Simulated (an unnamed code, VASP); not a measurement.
AlSi15C15N: PBEsol and HSE06

The system is a periodic cell of composition AlSi15C15N. A run at the HSE06 level (192 atoms, 1×1×1 k mesh) took 88 s in the unnamed code, on one NVIDIA GB300 GPU and 8 threads of an Arm Neoverse V2.

Cell: 192 atoms, space group P1, edges of 12.299, 16.033 and 10.086 Å, angles of 90°, 10.36 Å³ per atom. Single point with forces, populations and analysis of states, run with the unnamed code. Settings: plane waves to 420 eV with PAW; a 1×1×1 k mesh; no spin polarisation. HSE06 took 88 s on one NVIDIA GB300 GPU and 8 threads of an Arm Neoverse V2. Result: gap 3.36 eV, largest force 0.183 eV/Å.

The cell is the same as above. Single point with forces and stress, computed with VASP 6.6.1. Settings: plane waves to 520 eV with PAW (Al, C, N, Si); a 1×1×1 shifted k mesh; no spin polarisation. PBEsol result: gap 2.79 eV, pressure 0.3 GPa, largest force 0.026 eV/Å.

The HSE06 run was launched with:
    dft run in.yaml --threads 8 --pin off --max-ram 118750MiB --runs-dir r --events-out ev --progress --plain --backend cuda --devices 0,

Times are wall-clock times, each measured once on a shared host, where other jobs can slow it. Other jobs may have used the GPU too. The unnamed code was a development build of December 2026, and later builds may differ in speed. Gaps are read on the k mesh, which can miss the band edges. The results hold for the settings shown, and need not be converged.
